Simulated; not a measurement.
The cost of calculations on B2N2H6F2

B2N2H6F2 (SMILES [NH3+][BH-](F)[NH+]=[BH-]F) has 12 atoms, and is taken here as neutral and with spin multiplicity 1. A run at the r²SCAN-D4/def2-SVP level (114 basis functions) needed 3.6 s, on 2 threads of an Arm Neoverse N1. Every run below took under ten seconds.

Neighbour distances: B–F 1.36 to 1.39 Å, B–N 1.37 to 1.65 Å, N–H 1.01 to 1.02 Å, B–H 1.17 to 1.19 Å. Single points, run with an electronic-structure code. Each one ran with 2 threads of an Arm Neoverse N1.

Method     Basis                     Energy (hartree)  HOMO–LUMO gap (eV)  Wall time  Notes
r²SCAN-D4  def2-SVP (114 functions)  −362.25466        6.87                3.6 s      no search from other starts
HF         STO-3G (36 functions)     −355.98762        –                   0.28 s

No cost ratio is given, since the runs differ in settings.

The r²SCAN-D4/def2-SVP run was launched with:
    dft run input.yaml --threads 2 --pin off --max-ram 5220MiB --events-out events.jsonl --progress --plain --runs-dir runs

Each time is the wall time of a single run on a shared host, where other jobs can slow it. The times of the program are those of a development build of December 2026. Unless noted, its times include a search for a lower state from other starts. The results hold for the settings shown, and need not be converged.
